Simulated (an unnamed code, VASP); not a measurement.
# How long does r²SCAN take for AgTl?

The system is a crystal of composition AgTl. A relaxation of cell and atoms at the r²SCAN level (2 atoms, 9×9×9 k mesh) needed 11 s in the unnamed code, on 2 threads of an Intel Xeon 6975P-C (Granite Rapids), building on an earlier run.

Starting cell: 2 atoms, space group Pm-3m, edges of 3.571 Å, angles of 90°, 22.77 Å³ per atom. Relaxation of cell and atoms, run with the unnamed code. Further output: DOS, Bader charges, populations and fields on a grid. Settings: plane waves to 500 eV with PAW; a 9×9×9 k mesh; no spin polarisation; started from an earlier run. r²SCAN took 11 s on 2 threads of an Intel Xeon 6975P-C (Granite Rapids). Result: relaxed volume 22.79 Å³/atom, no gap.

Another cell: 2 atoms, space group Pm-3m, edges of 3.631 Å, angles of 90°, 23.93 Å³ per atom. Single point with fields on a grid, computed with VASP 6.6.1. Settings: plane waves to 500 eV with PAW (Ag, Tl_d); a 12×12×12 k mesh; no spin polarisation; PBE. Result: no gap, pressure 0.0 GPa.

A busy host probably lengthened the run of PBE.

The r²SCAN run was launched with `dft run input.yaml --threads 2 --pin off --max-ram 3584MiB --backend cpu --events-out ev --progress --plain --runs-dir out`.

Each time is the wall time of a single run on a shared host, where other jobs can slow it. The unnamed code was a development build of December 2026, and later builds may differ in speed. Results belong to these settings; their convergence is not shown here.
